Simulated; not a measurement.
# Timings for C2OTe: r²SCAN, CCSD(T) and more

C2OTe (SMILES [Te]=C1[C]O1) has 4 atoms, and is taken here as neutral and with spin multiplicity 1. A run at the CCSD(T)/def2-TZVPP level (143 basis functions) finished in 77 s, on 1 thread of an Arm Neoverse V1.

Neighbour distances: C–Te 1.95 Å, C–O 1.32 to 1.41 Å, C–C 1.40 Å. Single points, run with an electronic-structure code. Hardware for each run: 1 thread of an Arm Neoverse V1.
- r²SCAN-D4 (def2-SVP, 68 functions; no search from other starts; core potential): 1.9 s; energy −419.17280 hartree
- HF (STO-3G, 42 functions): 0.44 s; energy −6695.58973 hartree

No ratio is drawn from the two times, since the runs differ in settings.

Another geometry was used too. Neighbour distances: C–Te 1.97 Å, C–O 1.37 to 1.41 Å, C–C 1.44 Å. Single point, run with an electronic-structure code. Settings: def2-TZVPP (143 functions); core potential. CCSD(T) (7 frozen orbitals) took 77 s on 1 thread of an Arm Neoverse V1. Result: energy −418.46897 hartree, correlation energy −0.99909 hartree.

The CCSD(T)/def2-TZVPP run was launched with `dft run input.yaml --threads 1 --pin off --max-ram 2610MiB --events-out events.jsonl --progress --plain --runs-dir runs`.

Times are wall-clock times, each measured once on a host shared with other jobs, which makes it rough. The program was a development build of December 2026, and later builds may differ in speed. Unless noted, its times include a search for a lower state from other starts. Results belong to these settings; their convergence is not shown here.
